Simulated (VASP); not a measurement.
# HgTe (Fm-3m) in VASP: settings compared

One crystal, HgTe, is run at these levels: PBEsol, PBE; tasks: phonons, elastic constants, relax method.

All numbers are computed with VASP 6.6.1; they aren't measurements. Logs are shortened: lines on timing, memory, paths and dates and some standing lists are left out, and cuts for length are marked.

## (1) The crystal as given

Symmetry: Fm-3m, No. 225, cubic system. Conventional cell: a = 6.360 Å, b = 6.360 Å, c = 6.360 Å, α = 90.00°, β = 90.00°, γ = 90.00°. Hg (site symmetry m-3m) has 6 Te at 3.18 Å as nearest neighbours. Around Te (site symmetry m-3m) lie 6 Hg at 3.18 Å.

Measurements of this composition are mostly on another form, of space group No. 216.

## (2) Phonons, PBEsol

INCAR

```
SYSTEM = HgTe
PREC = Accurate
ENCUT = 520
EDIFF = 1E-8
ISMEAR = -1
SIGMA = 0.05
LREAL = .FALSE.
LASPH = .TRUE.
NELM = 80
ALGO = Normal
ISIF = 2
LWAVE = .FALSE.
LCHARG = .TRUE.
GGA = PS
NBANDS = 16
IBRION = 8
NSW = 1
```

KPOINTS

```
Automatic mesh
0
G
  5 5 5
  0 0 0
```

POSCAR

```
HgTe
1.0
    0.0000000000      3.1800000000      3.1800000000
    3.1800000000      0.0000000000      3.1800000000
    3.1800000000      3.1800000000      0.0000000000
Hg Te
1 1
Direct
    0.0000000000      0.0000000000      0.0000000000
    0.5000000000      0.5000000000      0.5000000000
```

Potentials or basis: VASP PAW PBE potentials, release 64 (Hg, Te).

On the command line:

```console
> cat potpaw_PBE.64/Hg/POTCAR potpaw_PBE.64/Te/POTCAR > POTCAR
> mpirun -np 1 vasp_std > vasp.out
```

OUTCAR:

```text
SYSTEM = HgTe
   PREC = Accurate
   ENCUT = 520
   EDIFF = 1E-8
   ISMEAR = -1
   LREAL = .FALSE.
   LASPH = .TRUE.
   NELM = 80
   ISIF = 2
   GGA = PS
   IBRION = 8
   NSW = 1

 ion  position               nearest neighbor table
   1  0.000  0.000  0.000-   2 3.18   2 3.18   2 3.18   2 3.18   2 3.18   2 3.18
   2  0.500  0.500  0.500-   1 3.18   1 3.18   1 3.18   1 3.18   1 3.18   1 3.18

  LATTYP: Found a face centered cubic cell.
 ALAT       =     6.3600000000

  Lattice vectors:

 A1 = (   0.0000000000,   3.1800000000,   3.1800000000)
 A2 = (   3.1800000000,   0.0000000000,   3.1800000000)
 A3 = (   3.1800000000,   3.1800000000,   0.0000000000)

Analysis of symmetry for initial positions (statically):
=====================================================================
 Subroutine PRICEL returns:
 Original cell was already a primitive cell.

 Routine SETGRP: Setting up the symmetry group for a
 face centered cubic supercell.

 Subroutine GETGRP returns: Found 48 space group operations
 (whereof 48 operations were pure point group operations)
 out of a pool of 48 trial point group operations.

The static configuration has the point symmetry O_h .

Analysis of symmetry for dynamics (positions and initial velocities):
=====================================================================
 Subroutine PRICEL returns:
 Original cell was already a primitive cell.

 Routine SETGRP: Setting up the symmetry group for a
 face centered cubic supercell.

 Subroutine GETGRP returns: Found 48 space group operations
 (whereof 48 operations were pure point group operations)
 out of a pool of 48 trial point group operations.

The dynamic configuration has the point symmetry O_h .

 Subroutine INISYM returns: Found 48 space group operations
 (whereof 48 operations are pure point group operations),
 and found     1 'primitive' translations

----------------------------------------------------------------------------------------

                                     Primitive cell
[... 335 lines left out ...]
 -----------------------------------------------------------------------------
  energy-cutoff  :      520.00
  volume of cell :       64.31
      direct lattice vectors                 reciprocal lattice vectors
     0.000000000  3.180000000  3.180000000    -0.157232704  0.157232704  0.157232704
     3.180000000  0.000000000  3.180000000     0.157232704 -0.157232704  0.157232704
     3.180000000  3.180000000  0.000000000     0.157232704  0.157232704 -0.157232704

 POSITION                                       TOTAL-FORCE (eV/Angst)
 -----------------------------------------------------------------------------------
      0.00000      0.00000      0.00000        -0.000000      0.000000      0.000000
      3.18000      3.18000      3.18000         0.000000      0.000000     -0.000000
 -----------------------------------------------------------------------------------
    total drift:                               -0.000000      0.000000      0.000000

  FREE ENERGIE OF THE ION-ELECTRON SYSTEM (eV)
  ---------------------------------------------------
  free  energy   TOTEN  =        -3.9945897147 eV

  energy  without entropy=       -3.9823422019  energy(sigma->0) =       -3.98846596

[... ionic steps 2 to 3 ...]

--------------------------------------- Ionic step        4  -------------------------------------------

------------------------ aborting loop because EDIFF is reached ----------------------------------------

[... ionic steps 5 to 6 ...]

--------------------------------------- Ionic step        7  -------------------------------------------

 Free energy of the ion-electron system (eV)
  ---------------------------------------------------
  ---------------------------------------------------
  free energy    TOTEN  =        -0.04623242 eV

  energy without entropy =       -0.04623242

------------------------ aborting loop because EDIFF is reached ----------------------------------------

 INTERNAL STRAIN TENSOR  FOR ION    2  DIRECTION 1   (eV/Angst):
 -----------------------------------------------------------------------------
    -0.04684  0.00000 -0.00000
    -0.00000  0.03667 -0.00000
     0.00000 -0.00000  0.03667

 INTERNAL STRAIN TENSOR FOR ION    2 for displacements in x,y,z  (eV/Angst):
          X           Y           Z          XY          YZ          ZX
  --------------------------------------------------------------------------------
  x     0.00000     0.00000     0.00000     0.00000     0.00000     0.00000
  y     0.00000     0.00000     0.00000     0.00000     0.00000     0.00000
  z     0.00000     0.00000     0.00000     0.00000     0.00000     0.00000

 SECOND DERIVATIVES (NOT SYMMETRIZED)
 ------------------------------------
               1X          1Y          1Z          2X          2Y          2Z
  1X    -0.376426    0.000000    0.000000    0.376426    0.000000    0.000000
  1Y     0.000000   -0.376426    0.000000    0.000000    0.376426    0.000000
  1Z     0.000000    0.000000   -0.376426    0.000000    0.000000    0.376426
  2X     0.382671    0.000000    0.000000   -0.382671    0.000000    0.000000
  2Y     0.000000    0.382671    0.000000    0.000000   -0.382671    0.000000
  2Z     0.000000    0.000000    0.382671    0.000000    0.000000   -0.382671

 Eigenvectors and eigenvalues of the dynamical matrix
 ----------------------------------------------------

   1 f  =    1.091610 THz     6.858788 2PiTHz   36.412193 cm-1     4.514535 meV
             X         Y         Z           dx          dy          dz
      0.000000  0.000000  0.000000    -0.620403    0.000000    0.000000
      3.180000  3.180000  3.180000     0.784283    0.000000    0.000000
[... 21 lines left out ...]
   6 f/i=    0.004369 THz     0.027454 2PiTHz    0.145750 cm-1     0.018071 meV
             X         Y         Z           dx          dy          dz
      0.000000  0.000000  0.000000    -0.784283    0.000000    0.000000
      3.180000  3.180000  3.180000    -0.620403    0.000000    0.000000

--------------------------------------------------------------------------------------------------------

 ELASTIC MODULI CONTR FROM IONIC RELAXATION (kBar)
 Direction    XX          YY          ZZ          XY          YZ          ZX
 --------------------------------------------------------------------------------
 XX           0.0000      0.0000      0.0000      0.0000      0.0000      0.0000
 YY           0.0000      0.0000      0.0000      0.0000      0.0000      0.0000
 ZZ           0.0000      0.0000      0.0000      0.0000      0.0000      0.0000
 XY           0.0000      0.0000      0.0000      0.0000      0.0000      0.0000
 YZ           0.0000      0.0000      0.0000      0.0000      0.0000      0.0000
 ZX           0.0000      0.0000      0.0000      0.0000      0.0000      0.0000
 --------------------------------------------------------------------------------
```

OSZICAR:

```text
N       E                     dE             d eps       ncg     rms          rms(c)
DAV:   1     0.103588591846E+03    0.10359E+03   -0.81270E+03   320   0.978E+02
DAV:   2    -0.742325923418E+00   -0.10433E+03   -0.97026E+02   392   0.227E+02
DAV:   3    -0.416967065545E+01   -0.34273E+01   -0.34192E+01   360   0.421E+01
[... 40 lines left out ...]
RMM:   6    -0.462310680384E-01   -0.29738E-05   -0.32141E-08   962   0.115E-03    0.575E-04
RMM:   7    -0.462324230496E-01   -0.13550E-05   -0.67670E-09   912   0.249E-04    0.157E-04
RMM:   8    -0.462325810982E-01   -0.15805E-06   -0.34592E-09   975   0.888E-05    0.375E-05
RMM:   9    -0.462324089768E-01    0.17212E-06   -0.59577E-09   979   0.271E-05    0.462E-06
RMM:  10    -0.462324252497E-01   -0.16273E-07   -0.22818E-08   903   0.532E-06    0.324E-06
RMM:  11    -0.462324227192E-01    0.25305E-08    0.44486E-09   838   0.323E-06    0.345E-07
 Linear response finished
```

stdout:

```text
POSCAR found type information on POSCAR HgTe
 POSCAR found :  2 types and       2 ions
 scaLAPACK will be used
 -----------------------------------------------------------------------------
|                                                                             |
|                                                                             |
|     You enforced a specific xc type in the INCAR file but a different       |
|     I HOPE YOU KNOW WHAT YOU ARE DOING!                                     |
|                                                                             |
 -----------------------------------------------------------------------------

 LDA part: xc-table for (Slater+PW92), standard interpolation
 POSCAR, INCAR and KPOINTS ok, starting setup
 FFT: planning ... GRIDC
 FFT: planning ... GRID_SOFT
 FFT: planning ... GRID
 WAVECAR not read
 entering main loop
 Linear response reoptimize wavefunctions to high precision
 Linear response DOF=           2
 Linear response progress:
 first order change of Fermi-energy  -0.31794E-03
 force on displaced ion       1 direction 1 :  -0.376   0.000   0.000
 Linear response progress:
 first order change of Fermi-energy   0.12011E-02
 force on displaced ion       2 direction 1 :  -0.383   0.000   0.000
 Linear response finished
```

Run time: 48 s. Hardware: 1 thread of Intel Xeon 6975P-C (Granite Rapids), shared host; peak memory 0.26 GiB.

What came out:

```yaml
Highest_phonon_frequency_at_Γ_LO-TO_splitting_left_out: 36 cm⁻¹
```

Phonon frequencies in cm⁻¹ (negative: imaginary):
```
              q point     frequencies
(0.000, 0.000, 0.000)  0 0 0 36 36 36
```

Caveat: the atoms weren't relaxed first, which shifts response properties; the PAW data sets were made with another functional, which shifts forces and pressure a little. The run has no spin-orbit coupling, so splittings on Hg, Te are missing.

## (3) Elastic constants, PBEsol

INCAR

```
PREC     = Accurate       # precision mode
ENCUT    = 600            # plane-wave cutoff, eV
EDIFF    = 1E-8           # SCF threshold, eV
ISMEAR   = -1             # smearing method
SIGMA    = 0.05           # smearing width, eV
LREAL    = F              # projectors in reciprocal space
LASPH    = T              # aspherical terms in the spheres
NELM     = 100            # most SCF steps
ALGO     = Normal         # electronic algorithm
ISIF     = 3              # what is computed and relaxed
LWAVE    = F              # write WAVECAR
LCHARG   = T              # write CHGCAR
GGA      = PS             # functional
IBRION   = 6              # ionic algorithm
NFREE    = 2            
POTIM    = 0.015          # step
NSW      = 1              # ionic steps
```

KPOINTS

```
Automatic mesh
0
Gamma
  5 5 5
```

POSCAR is that of step 2.

Potentials or basis: VASP PAW PBE potentials, release 64 (Hg, Te).

On the command line:

```console
> cat potpaw_PBE.64/Hg/POTCAR potpaw_PBE.64/Te/POTCAR > POTCAR
> mpirun -np 1 vasp_std > vasp.out
```

Wall time 2.6 min (1 thread of Intel Xeon 6975P-C (Granite Rapids), shared host); peak memory 0.25 GiB.

The run converged. Its results:

| Quantity | Value |
| --- | --- |
| Elastic constants C11, C12, C44 | 22, 21, 12 GPa |
| Voigt bulk modulus | 21 GPa |
| Highest phonon frequency at Γ, LO-TO splitting left out | 36 cm⁻¹ |

Phonon frequencies in cm⁻¹ (negative: imaginary):
| q point | frequencies |
| --- | --- |
| (0.000, 0.000, 0.000) | 0 0 0 36 36 36 |

Elastic tensor in Voigt notation (GPa, in the Cartesian axes of the cell as first typed):
```
22 21 21  0  0  0
21 22 21  0  0  0
21 21 22  0  0  0
 0  0  0 12  0  0
 0  0  0  0 12  0
 0  0  0  0  0 12
```

Clamped-ion elastic tensor (GPa):
```
22 21 21  0  0  0
21 22 21  0  0  0
21 21 22  0  0  0
 0  0  0 12  0  0
 0  0  0  0 12  0
 0  0  0  0  0 12
```

On the elastic constants: the cell is under a tension of 6.2 GPa (a pressure of −6.2 GPa), the mean of the first three numbers on the first "in kB" line of OUTCAR. VASP's IBRION = 6 tables leave the pressure out of the nine constants of the upper-left block (C11, C12, …, C33). This is a convention, and it matters only for a stressed cell: the moduli and the test of stability need the slopes of stress against strain, which include it. So 6.2 GPa was taken from those nine, and the others, such as C44, are unchanged. That makes C11 22 GPa in place of 29, and the Voigt bulk modulus 21 GPa in place of 27.

Caveat: the cell is under stress, which shifts elastic constants; the PAW data sets were made with another functional, which shifts forces and pressure a little. Spin-orbit coupling is left out, which matters for the levels of Hg, Te.

(Continued in part 2 of 2.)
